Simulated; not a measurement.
How long does r²SCAN take for SiN2HF3?

SiN2HF3 (SMILES F[SiH](F)F.N#N) has 7 atoms, and is taken here as neutral and with spin multiplicity 1. A run at the r²SCAN-D4/def2-SVP level (93 basis functions) took 1.8 s, on 1 thread of an Intel Xeon 6975P-C (Granite Rapids). Every run below took under ten seconds.

Neighbour distances: Si–F 1.58 Å, N–N 1.10 Å, Si–H 1.43 Å. No bond of normal length joins SiHF3 and N2, which come within 3.00 Å. Single points, run with an electronic-structure code. Each one ran with 1 thread of an Intel Xeon 6975P-C (Granite Rapids).

Method     Basis                    Energy (hartree)  HOMO–LUMO gap (eV)  Wall time  Notes
r²SCAN-D4  def2-SVP (93 functions)  −698.70279        8.58                1.8 s      no search from other starts
HF         STO-3G (35 functions)    −687.85333        –                   0.28 s

No cost ratio is given, since the runs differ in settings.

The r²SCAN-D4/def2-SVP run was launched with:
    dft run input.yaml --threads 1 --pin off --max-ram 2610MiB --events-out events.jsonl --progress --plain --runs-dir runs

Times are wall-clock times, each measured once on a shared host, where other jobs can slow it. The program was a development build of December 2026, and later builds may differ in speed. Unless noted, its times include a search for a lower state from other starts. Results belong to these settings; their convergence is not shown here.
